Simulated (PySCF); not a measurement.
# What OPBE and PBE0 cost for C4H6FNO

C4H6FNO (SMILES O=C1NCCC1F) has 13 atoms, and is taken here as neutral and with spin multiplicity 1. A TDDFT calculation at the PBE0/def2-SVPD level (194 basis functions) finished in 23 s in PySCF, on 1 thread of an Arm Neoverse V2.

Neighbour distances include: C–F 1.38 Å, C–O 1.20 Å, C–N 1.35 to 1.44 Å, C–C 1.52 to 1.54 Å. TDDFT calculations with polarisability, run with PySCF 2.14.0 (with in-house routines). Settings: def2-SVPD (194 functions); density fitting. Hardware for each run: 1 thread of an Arm Neoverse V2.

| Method | Lowest singlet excitation (eV) | HOMO–LUMO gap (eV) | Wall time | Notes |
| --- | --- | --- | --- | --- |
| OPBE | 5.00 | 4.78 | 21 s | 1 singlet; Tamm–Dancoff |
| PBE0 | 5.30 | 7.38 | 23 s | 6 singlets and 2 triplets; also fields on a grid |

No cost ratio is given, since the runs differ in settings.

Times are wall-clock times, each measured once on a host shared with other jobs, which makes it rough. The results hold for the settings shown, and need not be converged.
